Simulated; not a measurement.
# Sc2SiF2: results and run times by method

The system is a crystal of composition Sc2SiF2. A run at the r²SCAN level (5 atoms, 12×12×12 k mesh) needed 77 s, on 1 thread of an Arm Neoverse V2.

Cell: 5 atoms, space group Immm, edges of 6.521 Å, angles of 150.7°, 147.9° and 44°, 14.38 Å³ per atom. Single points with forces and stress, run with an electronic-structure code. Settings: a 12×12×12 k mesh; no spin polarisation. Each run used 1 thread of an Arm Neoverse V2.
- PBE (plane waves to 420 eV with PAW; also bands on a path, DOS, Bader charges, populations and fields on a grid): 2.0 min; no gap, pressure 0.0 GPa, largest force 0.000 eV/Å
- r²SCAN (plane waves to 500 eV with PAW): 77 s; no gap, pressure −2.3 GPa, largest force 0.220 eV/Å

No cost ratio is given, since the runs differ in settings.

The r²SCAN run was launched with `dft run input.yaml --threads 1 --pin off --max-ram 2560MiB --backend cpu --events-out ev --progress --plain --runs-dir out`.

Each time is the wall time of a single run on a shared host, where other jobs can slow it. The program was a development build of December 2026, and later builds may differ in speed. Results belong to these settings; their convergence is not shown here.
